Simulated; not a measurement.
# What HF and r²SCAN cost for C3H3NaZn

C3H3NaZn has 8 atoms, and is taken here as neutral and with spin multiplicity 1. A run at the r²SCAN-D4/def2-SVP level (103 basis functions) finished in 4.5 s, on 2 threads of an Intel Xeon at 2.5 GHz (Skylake/Cascade Lake).

Neighbour distances: Na–Zn 2.61 Å, Na–C 2.25 Å, C–C 1.31 to 1.58 Å, C–H 1.07 to 1.10 Å. Single points, run with an electronic-structure code. Hardware for each run: 2 threads of an Intel Xeon at 2.5 GHz (Skylake/Cascade Lake).
- r²SCAN-D4 (def2-SVP, 103 functions; no search from other starts): 4.5 s; energy −2057.17497 hartree, HOMO–LUMO gap 3.33 eV
- HF (STO-3G, 45 functions): 4.2 s; energy −2030.88025 hartree

No cost ratio is given, since the runs differ in settings.

The r²SCAN-D4/def2-SVP run was launched with `dft run input.yaml --threads 2 --pin off --max-ram 4350MiB --events-out events.jsonl --progress --plain --runs-dir runs`.

Times are wall-clock times, each measured once on a shared host, where other jobs can slow it. The times of the program are those of a development build of December 2026. Unless noted, its times include a search for a lower state from other starts. The results hold for the settings shown, and need not be converged.
